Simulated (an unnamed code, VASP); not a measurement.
# Timings for La2InP3: r²SCAN

The system is a crystal of composition La2InP3. A relaxation of cell and atoms at the r²SCAN+rVV10 level (6 atoms, 6×6×6 k mesh) finished in 2.2 min in the unnamed code, on 2 threads of an Arm Neoverse V2.

Starting cell: 6 atoms, space group R-3m, edges of 5.373 Å, angles of 70.3°, 22.19 Å³ per atom. Relaxation of cell and atoms, run with the unnamed code. Settings: plane waves to 500 eV with PAW; a 6×6×6 k mesh; no spin polarisation. r²SCAN+rVV10 took 2.2 min on 2 threads of an Arm Neoverse V2. Result: relaxed volume 26.23 Å³/atom, no gap.

The cell is the same as at the start above. Single point with forces and stress, computed with VASP 6.6.1. Settings: plane waves to 500 eV with PAW (In_d, La, P); a 4×4×4 k mesh; no spin polarisation; PBEsol, with 1 MPI rank on an Intel Xeon. Result: no gap, pressure 0.0 GPa.

The r²SCAN+rVV10 run was launched with `dft run input.yaml --threads 2 --pin off --max-ram 2211MiB --backend cpu --events-out ev --progress --plain --runs-dir out`.

Each time is the wall time of a single run on a shared host, where other jobs can slow it. The unnamed code was a development build of December 2026, and later builds may differ in speed. The results hold for the settings shown, and need not be converged.
